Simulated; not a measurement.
# The cost of calculations on CH5FS2Si

CH5FS2Si (SMILES C[SiH](F)SS) has 10 atoms, and is taken here as neutral and with spin multiplicity 1. A run at the CCSD(T)/def2-TZVPP level (258 basis functions) needed 2.0 min, on 4 threads of an AMD EPYC 7B13 (Zen 3). Every run below took under five minutes.

Neighbour distances include: S–S 2.07 Å, Si–S 2.14 Å, Si–F 1.60 Å, Si–C 1.85 Å. Single points, run with an electronic-structure code. Each run used 4 threads of an AMD EPYC 7B13 (Zen 3).

| Method | Basis | Energy (hartree) | Correlation energy (hartree) | HOMO–LUMO gap (eV) | Dipole (D) | Wall time | Notes |
| --- | --- | --- | --- | --- | --- | --- | --- |
| LDA | def2-TZVPP (258 functions) | −1222.12114 | – | 3.77 | – | 1.3 s |  |
| revPBE-D4 | def2-TZVPP (258 functions) | −1226.81514 | – | 3.89 | – | 1.9 s |  |
| B97M-V | def2-TZVPP (258 functions) | −1226.73389 | – | 4.49 | – | 7.5 s |  |
| r²SCAN-D4 | def2-TZVPP (258 functions) | −1226.90197 | – | 4.30 | 1.21 | 4.5 s | also forces |
| HSE06-D4 | def2-TZVPP (258 functions) | −1226.47987 | – | 5.26 | – | 3.4 s |  |
| PBE0-D4 | def2-TZVPP (258 functions) | −1226.50821 | – | 6.04 | – | 3.2 s |  |
| r²SCANh-D4 | def2-TZVPP (258 functions) | −1226.89001 | – | 5.11 | – | 4.6 s |  |
| PBE-QIDH | def2-TZVPP (258 functions) | −1226.22816 | – | – | – | 5.5 s | 17 frozen orbitals |
| MP2 | cc-pVTZ (232 functions) | −1225.48683 | −1.06059 | – | – | 40 s | no frozen orbitals; also forces |
| RPA@PBE | def2-TZVPP (258 functions) | −1225.84288 | −1.48756 | – | – | 4.7 s | 17 frozen orbitals |
| CCSD(T) | def2-TZVPP (258 functions) | −1225.41368 | −0.99069 | – | – | 2.0 min | 17 frozen orbitals |

At the same numerical settings on the same kind of machine, PBE-QIDH/def2-TZVPP took about 4.4 times as long as LDA/def2-TZVPP, RPA@PBE/def2-TZVPP about 3.7 times and CCSD(T)/def2-TZVPP about 96 times. No ratio to LDA/def2-TZVPP is drawn for r²SCAN-D4/def2-TZVPP or MP2/cc-pVTZ, since the runs differ in settings.

The CCSD(T)/def2-TZVPP run was launched with `dft run in.yaml --threads 4 --pin off --events-out ev --progress --plain --max-ram 10444MiB`.

Times are wall-clock times, each measured once on a host shared with other jobs, which makes it rough. The times of the program are those of a development build of December 2026. Unless noted, its times include a search for a lower state from other starts. The results hold for the settings shown, and need not be converged.
